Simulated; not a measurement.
# Timings for C2HGeO: r²SCAN, CCSD(T) and more

C2HGeO (SMILES O=C[C]#[Ge-]) has 5 atoms, and is taken here with a charge of −1 and with spin multiplicity 1. A run at the CCSD(T)/def2-SVPD level (109 basis functions) took 11 s, on 2 threads of an Arm Neoverse V1. Every run below took under a minute.

Neighbour distances: Ge–C 1.73 Å, C–O 1.24 Å, C–C 1.41 Å, C–H 1.13 Å. Single points, computed with an electronic-structure code. Hardware for each run: 2 threads of an Arm Neoverse V1.
- MP2 (def2-TZVPPD, 185 functions; 12 frozen orbitals): 3.9 s; energy −2227.34487 hartree, correlation energy −0.80044 hartree
- CCSD(T) (def2-SVPD, 109 functions; 12 frozen orbitals): 11 s; energy −2226.84246 hartree, correlation energy −0.73144 hartree

No ratio is drawn from the two times, since the runs differ in settings.

Another geometry was used too. Neighbour distances: Ge–C 1.74 Å, C–O 1.26 Å, C–C 1.36 Å, C–H 1.16 Å. Single point, computed with an electronic-structure code. Settings: def2-SVPD (109 functions); no search from other starts. r²SCAN-D4 took 1.7 s on 2 threads of an Arm Neoverse V1. Result: energy −2228.56327 hartree.

The CCSD(T)/def2-SVPD run was launched with `dft run input.yaml --threads 2 --pin off --max-ram 4350MiB --events-out events.jsonl --progress --plain --runs-dir runs`.

Times are wall-clock times, each measured once on a shared host, where other jobs can slow it. The program was a development build of December 2026, and later builds may differ in speed. Unless noted, its times include a search for a lower state from other starts. Results belong to these settings; their convergence is not shown here.
